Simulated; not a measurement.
# The cost of calculations on CH3ClF

CH3ClF has 6 atoms, and is taken here as neutral and with spin multiplicity 2. A run at the CCSD(T)/def2-TZVPP level (146 basis functions) finished in 45 s, on 2 threads of an Intel Xeon Platinum 8375C (Ice Lake). Every run below took under a minute.

Neighbour distances: C–F 1.35 Å, C–H 1.09 to 1.17 Å. No bond of normal length joins CH3F and Cl, which come within 1.73 Å. Single points, computed with an electronic-structure code. Settings: unrestricted. Each one ran with 2 threads of an Intel Xeon Platinum 8375C (Ice Lake).

| Method | Basis | Energy (hartree) | Correlation energy (hartree) | Wall time | Notes |
| --- | --- | --- | --- | --- | --- |
| BLYP-D4 | def2-TZVPP (146 functions) | −599.93466 | – | 2.9 s |  |
| PBE-D4 | def2-TZVPP (146 functions) | −599.62132 | – | 3.1 s |  |
| B97M-V | def2-TZVPP (146 functions) | −599.79410 | – | 9.5 s |  |
| r²SCAN-D4 | def2-TZVPP (146 functions) | −599.85832 | – | 5.5 s |  |
| HF | STO-3G (22 functions) | −591.68642 | – | 0.15 s |  |
| B3LYP-D4 | def2-TZVPP (146 functions) | −599.98039 | – | 3.5 s |  |
| PBE0-D4 | def2-TZVPP (146 functions) | −599.65780 | – | 3.9 s |  |
| ωB97M-V | def2-TZVPP (146 functions) | −599.87058 | – | 9.0 s |  |
| B2PLYP | def2-TZVPP (146 functions) | −599.72854 | – | 4.0 s | 7 frozen orbitals |
| MP2 | def2-QZVPP (274 functions) | −599.23475 | −0.66163 | 24 s | 7 frozen orbitals |
| RPA@PBE | def2-TZVPP (146 functions) | −599.51659 | −1.01237 | 5.0 s | 7 frozen orbitals |
| CCSD(T) | def2-TZVPP (146 functions) | −599.22105 | −0.66722 | 45 s | 7 frozen orbitals |

No ratio to PBE-D4/def2-TZVPP is drawn for the higher levels, because of different settings or searches for a lower state.

The CCSD(T)/def2-TZVPP run was launched with `dft run in.yaml --threads 2 --pin off --events-out ev --progress --plain --max-ram 4352MiB`.

Times are wall-clock times, each measured once on a host shared with other jobs, which makes it rough. The times of the program are those of a development build of December 2026. Unless noted, its times include a search for a lower state from other starts. The results hold for the settings shown, and need not be converged.
